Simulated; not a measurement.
C3H9Ga at 4 levels of theory: results, times and hardware

C3H9Ga has 13 atoms, and is taken here as neutral and with spin multiplicity 3, which need not be its ground state. A run at the PBE0-D4/def2-TZVP level (195 basis functions) needed 7.5 s, on 4 threads of an Arm Neoverse V1. Every run below took under a minute.

Neighbour distances: Ga–C 1.99 Å, C–C 1.53 Å, Ga–H 1.58 Å, C–H 1.10 to 1.11 Å. Single points, run with an electronic-structure code. Settings: unrestricted; no search from other starts. Hardware for each run: 4 threads of an Arm Neoverse V1.

Method     Basis                      Energy (hartree)  Wall time  Notes
PBE-D4     def2-TZVP (195 functions)  −2044.00069       4.2 s      started from an earlier run
r²SCAN-D4  def2-TZVP (195 functions)  −2044.37746       10 s       started from an earlier run
PBE0-D4    def2-TZVP (195 functions)  −2044.05851       7.5 s
B2GP-PLYP  STO-3G (42 functions)      −2019.83032       8.0 s      12 frozen orbitals; also forces

No ratio to PBE-D4/def2-TZVP is drawn for r²SCAN-D4/def2-TZVP, PBE0-D4/def2-TZVP or B2GP-PLYP/STO-3G, because of different settings or a start from an earlier run.

The PBE0-D4/def2-TZVP run was launched with:
    dft run in.yaml --threads 4 --pin off --events-out ev --progress --plain --max-ram 3916MiB

Each time is the wall time of a single run on a host shared with other jobs, which makes it rough. The times of the program are those of a development build of December 2026. Results belong to these settings; their convergence is not shown here.
